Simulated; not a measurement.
SnSiH5OF at 2 levels of theory: results, times and hardware

SnSiH5OF has 9 atoms, and is taken here as neutral and with spin multiplicity 1. A run at the r²SCAN-D4/def2-SVP level (97 basis functions) needed 1.6 s, on 1 thread of an Intel Xeon 6975P-C (Granite Rapids). Every run below took under ten seconds.

Neighbour distances include: Sn–F 2.08 Å, Si–O 1.65 Å, Sn–H 1.93 Å, Si–H 1.46 Å. No bond of normal length joins SnHF and SiH4O, which come within 2.58 Å. Single points, computed with an electronic-structure code. Each one ran with 1 thread of an Intel Xeon 6975P-C (Granite Rapids).

Method     Basis                    Energy (hartree)  HOMO–LUMO gap (eV)  Wall time  Notes
r²SCAN-D4  def2-SVP (97 functions)  −681.64409        3.40                1.6 s      no search from other starts; core potential
HF         STO-3G (51 functions)    −6423.63031       –                   0.50 s

No cost ratio is given, since the runs differ in settings.

The r²SCAN-D4/def2-SVP run was launched with:
    dft run input.yaml --threads 1 --pin off --max-ram 2610MiB --events-out events.jsonl --progress --plain --runs-dir runs

Times are wall-clock times, each measured once on a host shared with other jobs, which makes it rough. The times of the program are those of a development build of December 2026. Unless noted, its times include a search for a lower state from other starts. Results belong to these settings; their convergence is not shown here.
